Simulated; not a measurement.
# B6Bi: results and run times by method

B6Bi has 7 atoms, and is taken here with a charge of +1 and with spin multiplicity 1. A run at the CCSD(T)/def2-TZVPP level (236 basis functions) needed 5.1 min, on 4 threads of an Arm Neoverse V2, building on an earlier run. Every run below took under ten minutes.

Neighbour distances: B–Bi 2.63 Å, B–B 1.57 Å. Single points, computed with an electronic-structure code. Settings: no search from other starts; core potential; started from an earlier run. Each one ran with 4 threads of an Arm Neoverse V2.

| Method | Basis | Energy (hartree) | Correlation energy (hartree) | HOMO–LUMO gap (eV) | Wall time | Notes |
| --- | --- | --- | --- | --- | --- | --- |
| PBE-D4 | def2-TZVP (236 functions) | −363.10772 | – | 2.04 | 2.5 s | also forces |
| B97M-V | def2-TZVP (236 functions) | −363.38518 | – | 2.44 | 9.0 s |  |
| r²SCAN-D4 | def2-TZVP (236 functions) | −363.29933 | – | 2.39 | 4.1 s |  |
| PBE0-D4 | def2-TZVP (236 functions) | −363.09254 | – | 3.74 | 4.0 s |  |
| r²SCAN0-D4 | def2-TZVP (236 functions) | −363.22173 | – | 3.95 | 4.7 s |  |
| ωB97X-V | def2-TZVP (236 functions) | −363.20029 | – | 7.66 | 7.5 s |  |
| MP2 | def2-TZVP (236 functions) | −362.18594 | −0.99848 | – | 3.7 s | 10 frozen orbitals |
| CCSD(T) | def2-TZVPP (236 functions) | −362.20271 | −1.01526 | – | 5.1 min | 10 frozen orbitals |

No ratio to PBE-D4/def2-TZVP is drawn for the higher levels, since the runs differ in settings.

The CCSD(T)/def2-TZVPP run was launched with `dft run in.yaml --threads 4 --pin off --events-out ev --progress --plain --max-ram 4787MiB`.

Times are wall-clock times, each measured once on a host shared with other jobs, which makes it rough. The program was a development build of December 2026, and later builds may differ in speed. Results belong to these settings; their convergence is not shown here.
